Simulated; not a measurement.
How long does r²SCAN take for KBrF4?

The system is a crystal of composition KBrF4. A relaxation of cell and atoms at the r²SCAN+rVV10 level (6 atoms, 6×6×4 k mesh) needed 4.7 min, on 2 threads of an AMD EPYC (Zen 3). Every run below took under ten minutes.

Starting cell: 6 atoms, space group P2/m, edges of 4.569, 4.015 and 6.854 Å, angles of 90°, 54.4° and 90°, 17.05 Å³ per atom. Relaxation of cell and atoms, run with an electronic-structure code. Settings: plane waves to 500 eV with PAW; a 6×6×4 k mesh; no spin polarisation. r²SCAN+rVV10 took 4.7 min on 2 threads of an AMD EPYC (Zen 3). Result: relaxed volume 16.41 Å³/atom, no gap.

Starting cell: 6 atoms, space group P2/m, edges of 5.345, 3.341 and 5.834 Å, angles of 90°, 90.2° and 90°, 17.36 Å³ per atom. Relaxation of cell and atoms, run with an electronic-structure code. Settings: plane waves to 420 eV with PAW; a 4×6×4 k mesh; no spin polarisation. PBEsol took 5.0 min on 2 threads of an AMD EPYC (Zen 3). Result: relaxed volume 17.05 Å³/atom, no gap.

The r²SCAN+rVV10 run was launched with:
    dft run input.yaml --threads 2 --pin off --max-ram 2211MiB --backend cpu --events-out ev --progress --plain --runs-dir out

Each time is the wall time of a single run on a host shared with other jobs, which makes it rough. The times of the program are those of a development build of December 2026. Results belong to these settings; their convergence is not shown here.
